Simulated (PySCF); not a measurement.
# C4H6BS: results and run times by method

C4H6BS (SMILES [BH3-]c1cccs1) has 12 atoms, and is taken here with a charge of −1 and with spin multiplicity 1. An NMR calculation at the PBE0/pcSseg-1 level (139 basis functions) took 11 s in PySCF, on 1 thread of an Arm Neoverse V2.

Neighbour distances include: C–S 1.73 to 1.75 Å, C–C 1.36 to 1.42 Å, B–C 1.61 Å, C–H 1.07 to 1.08 Å. NMR calculations, computed with PySCF 2.14.0 (with in-house routines). Settings: density fitting. Hardware for each run: 1 thread of an Arm Neoverse V2.
- PBE (STO-3G, 40 functions): 4.0 s; mean C shielding 117.1 ppm, mean H shielding 30.58 ppm, HOMO–LUMO gap 4.78 eV
- PBE0 (pcSseg-1, 139 functions; also field gradients): 11 s; mean C shielding 44.9 ppm, mean H shielding 27.66 ppm, HOMO–LUMO gap 5.83 eV

No cost ratio is given, since the runs differ in settings.

Times are wall-clock times, each measured once on a shared host, where other jobs can slow it. The results hold for the settings shown, and need not be converged.
